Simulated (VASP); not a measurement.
# Ta3Si3N: results and run times by method

The system is a crystal of composition Ta3Si3N. A run at the r²SCAN level (7 atoms, 10×10×4 k mesh) finished in 3.4 min in VASP, with 4 MPI ranks on an AMD EPYC 7R13 (Zen 3). Every run below took under ten minutes.

Cell: 7 atoms, space group P4/mmm, edges of 3.222, 3.222 and 9.482 Å, angles of 90°, 14.06 Å³ per atom. Single points with forces and stress, run with VASP 6.6.1. Settings: plane waves to 520 eV with PAW (N, Si, Ta_pv); a 10×10×4 k mesh; no spin polarisation.

| Method | Gap (eV) | Pressure (GPa) | Largest force (eV/Å) | Wall time | Hardware | Notes |
| --- | --- | --- | --- | --- | --- | --- |
| PBE | none | 0.0 | 0.000 | 6.3 min | 1 MPI rank, Intel Xeon Platinum 8259CL (Cascade Lake) | also bands on a path |
| r²SCAN | none | −3.3 | 0.109 | 3.4 min | 4 MPI ranks, AMD EPYC 7R13 (Zen 3) |  |

No ratio is drawn from the two times, since the runs differ in hardware and settings.

The r²SCAN run was launched with `mpirun -np 4 vasp_std > vasp.out`.

Each time is the wall time of a single run on a shared host, where other jobs can slow it. Results belong to these settings; their convergence is not shown here.
